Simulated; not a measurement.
Timings for C2H4ClGa: r²SCAN, CCSD(T) and more

C2H4ClGa (SMILES C=[CH][GaH][Cl]) has 8 atoms, and is taken here as neutral and with spin multiplicity 1. A run at the CCSD(T)/def2-SVP level (98 basis functions) finished in 6.6 s, on 2 threads of an Arm Neoverse V1. Every run below took under ten seconds.

Neighbour distances include: Ga–Cl 2.17 Å, Ga–C 1.94 Å, C–C 1.34 Å, Ga–H 1.55 Å. Single points, run with an electronic-structure code. Hardware for each run: 2 threads of an Arm Neoverse V1.

Method   Basis                       Energy (hartree)  Correlation energy (hartree)  HOMO–LUMO gap (eV)  Dipole (D)  Wall time  Notes
PBE0     def2-TZVPD (210 functions)  −2463.23604       –                             6.38                2.51        7.8 s      also forces
MP2      def2-TZVPP (208 functions)  −2461.62440       −0.73614                      –                   –           4.8 s      16 frozen orbitals
CCSD(T)  def2-SVP (98 functions)     −2461.05493       −0.65875                      –                   –           6.6 s      16 frozen orbitals

No ratio to PBE0/def2-TZVPD is drawn for MP2/def2-TZVPP or CCSD(T)/def2-SVP, since the runs differ in settings.

Another geometry was used too. Neighbour distances include: Ga–Cl 2.08 Å, Ga–C 2.02 Å, C–C 1.33 Å, Ga–H 1.58 Å. Single point, computed with an electronic-structure code. Settings: def2-SVP (98 functions); no search from other starts. r²SCAN-D4 took 1.9 s on 2 threads of an Arm Neoverse V1. Result: energy −2463.15642 hartree.

The CCSD(T)/def2-SVP run was launched with:
    dft run input.yaml --threads 2 --pin off --max-ram 4350MiB --events-out events.jsonl --progress --plain --runs-dir runs

Each time is the wall time of a single run on a shared host, where other jobs can slow it. The program was a development build of December 2026, and later builds may differ in speed. Unless noted, its times include a search for a lower state from other starts. The results hold for the settings shown, and need not be converged.
